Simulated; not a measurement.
C3H3Li: results and run times by method

C3H3Li (SMILES C=[C]1[Li-][CH+]1) has 7 atoms, and is taken here as neutral and with spin multiplicity 1. A run at the r²SCAN-D4/def2-SVP level (66 basis functions) finished in 0.97 s, on 2 threads of an Arm Neoverse V1. Every run below took under ten seconds.

Neighbour distances: C–C 1.29 to 1.32 Å, Li–C 1.89 to 2.30 Å, C–H 1.08 Å. Single points, computed with an electronic-structure code. Each run used 2 threads of an Arm Neoverse V1.

Method     Basis                    Energy (hartree)  Wall time  Notes
r²SCAN-D4  def2-SVP (66 functions)  −123.39918        0.97 s     no search from other starts
HF         STO-3G (23 functions)    −121.16400        0.08 s

No ratio is drawn from the two times, since the runs differ in settings.

The r²SCAN-D4/def2-SVP run was launched with:
    dft run input.yaml --threads 2 --pin off --max-ram 4350MiB --events-out events.jsonl --progress --plain --runs-dir runs

Each time is the wall time of a single run on a host shared with other jobs, which makes it rough. The times of the program are those of a development build of December 2026. Unless noted, its times include a search for a lower state from other starts. Results belong to these settings; their convergence is not shown here.
